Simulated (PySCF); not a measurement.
# C8H16BFO2 at 2 levels of theory: results, times and hardware

C8H16BFO2 (SMILES CCCCCB1OCCC(F)O1) has 28 atoms, and is taken here as neutral and with spin multiplicity 1. An NMR calculation at the PBE0/pcSseg-1 level (284 basis functions) needed 47 s in PySCF, on 2 threads of an Intel Xeon 6975P-C (Granite Rapids). Every run below took under a minute.

Neighbour distances include: C–F 1.37 Å, C–O 1.38 to 1.41 Å, B–O 1.36 to 1.38 Å, C–C 1.51 to 1.53 Å. NMR calculations, run with PySCF 2.14.0 (with in-house routines). Settings: pcSseg-1 (284 functions); density fitting. Hardware for each run: 2 threads of an Intel Xeon 6975P-C (Granite Rapids).

| Method | Mean C shielding (ppm) | Mean H shielding (ppm) | HOMO–LUMO gap (eV) | Wall time | Notes |
| --- | --- | --- | --- | --- | --- |
| PBE0 | 144.6 | 29.49 | 9.59 | 47 s | also field gradients and fields on a grid |
| ωB97X-D | 145.1 | 29.63 | 13.38 | 47 s |  |

No cost ratio is given, since the runs differ in settings.

Times are wall-clock times, each measured once on a host shared with other jobs, which makes it rough. Results belong to these settings; their convergence is not shown here.
